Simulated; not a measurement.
# C10H18O4 at 7 levels of theory: results, times and hardware

C10H18O4 (SMILES CCC(CC(C)OC(C)=O)OC(C)=O) has 32 atoms, and is taken here as neutral and with spin multiplicity 1. A run at the MP2/def2-SVP level (286 basis functions) needed 12 s, on 4 threads of an Arm Neoverse V2, building on an earlier run. Every run below took under a minute.

Neighbour distances: C–O 1.22 to 1.45 Å, C–C 1.51 to 1.53 Å, C–H 1.10 to 1.11 Å. Single points, run with an electronic-structure code. Each run used 4 threads of an Arm Neoverse V2.

| Method | Basis | Energy (hartree) | Correlation energy (hartree) | HOMO–LUMO gap (eV) | Wall time | Notes |
| --- | --- | --- | --- | --- | --- | --- |
| PBE-D4 | def2-SVP (286 functions) | −691.52490 | – | 5.26 | 5.5 s | no search from other starts; started from an earlier run |
| r²SCAN-D4 | def2-TZVP (542 functions) | −692.74041 | – | 5.85 | 22 s | no search from other starts; started from an earlier run |
| HF | 6-31G (162 functions) | −688.33369 | – | 16.28 | 2.4 s | no search from other starts |
| B3LYP-D4 | 6-31G (162 functions) | −692.67199 | – | 7.42 | 4.9 s | no search from other starts |
| PBE0-D4 | def2-SVP (286 functions) | −691.57630 | – | 8.09 | 11 s | no search from other starts; started from an earlier run |
| PBE-QIDH | 6-31G (162 functions) | −691.23811 | – | – | 23 s | 14 frozen orbitals; also forces |
| MP2 | def2-SVP (286 functions) | −690.26231 | −2.12338 | – | 12 s | 14 frozen orbitals; no search from other starts; started from an earlier run |

On like hardware and at like settings, B3LYP-D4/6-31G took about 2.0 times as long as HF/6-31G. No ratio to HF/6-31G is drawn for PBE0-D4/def2-SVP, PBE-QIDH/6-31G or MP2/def2-SVP, since the runs differ in settings.

The MP2/def2-SVP run was launched with `dft run in.yaml --threads 4 --pin off --events-out ev --progress --plain --max-ram 6963MiB`.

Each time is the wall time of a single run on a shared host, where other jobs can slow it. The times of the program are those of a development build of December 2026. Unless noted, its times include a search for a lower state from other starts. The results hold for the settings shown, and need not be converged.
